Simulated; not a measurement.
# How long does RPA@PBE take for Fe2Pt?

Fe2Pt has 3 atoms, and is taken here as neutral and with spin multiplicity 7, which need not be its ground state. A run at the RPA@PBE/def2-TZVP level (130 basis functions) needed 6.0 s, on 4 threads of an Arm Neoverse V2, building on an earlier run.

Neighbour distances: Fe–Pt 2.36 to 2.41 Å, Fe–Fe 2.17 Å. Single points, computed with an electronic-structure code. Settings: def2-TZVP (130 functions); unrestricted; no search from other starts; core potential; started from an earlier run. Each one ran with 4 threads of an Arm Neoverse V2.
- PBE-D4 (also forces): 4.0 s; energy −2646.37909 hartree, dipole 2.03 D
- r²SCAN-D4: 19 s; energy −2646.78496 hartree
- HSE06-D4: 9.0 s; energy −2646.27351 hartree
- LC-ωPBE: 14 s; energy −2646.32190 hartree
- PBE0-D4: 8.5 s; energy −2646.28478 hartree
- RPA@PBE (10 frozen orbitals): 6.0 s; energy −2644.99225 hartree, correlation energy −2.26133 hartree

No ratio to PBE-D4 is drawn for the higher levels, since the runs differ in settings. ⟨S²⟩ of the unrestricted determinant reaches 12.73, against 12.00 for a pure spin state.

The RPA@PBE run was launched with `dft run in.yaml --threads 4 --pin off --events-out ev --progress --plain --max-ram 3916MiB`.

Times are wall-clock times, each measured once on a shared host, where other jobs can slow it. The program was a development build of December 2026, and later builds may differ in speed. The results hold for the settings shown, and need not be converged.
